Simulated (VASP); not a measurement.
# RbPd: results and run times by method

The system is a crystal of composition RbPd. A relaxation of cell and atoms at the r²SCAN level (2 atoms, 7×7×7 k mesh) took 2.6 min in VASP, with 1 MPI rank on an Intel Xeon 6975P-C (Granite Rapids). Every run below took under five minutes.

Starting cell: 2 atoms, space group Fm-3m, edges of 4.405 Å, angles of 60°, 30.22 Å³ per atom. Relaxations of cell and atoms, run with VASP 6.6.1. Settings: plane waves to 600 eV with PAW (Pd, Rb_sv); no spin polarisation.
- PBE (6×6×6 mesh): 54 s with 1 MPI rank on an AMD EPYC 7R13 (Zen 3); relaxed volume 37.67 Å³/atom, no gap
- rSCAN (7×7×7 mesh): 2.8 min with 1 MPI rank on an Intel Xeon 6975P-C (Granite Rapids); relaxed volume 34.83 Å³/atom, no gap
- r²SCAN (7×7×7 mesh): 2.6 min with 1 MPI rank on an Intel Xeon 6975P-C (Granite Rapids); relaxed volume 34.70 Å³/atom, no gap

No ratio to PBE is drawn for rSCAN or r²SCAN, since the runs differ in hardware and settings.

The r²SCAN run was launched with `mpirun -np 1 vasp_std > vasp.out`.

Each time is the wall time of a single run on a host shared with other jobs, which makes it rough. The results hold for the settings shown, and need not be converged.
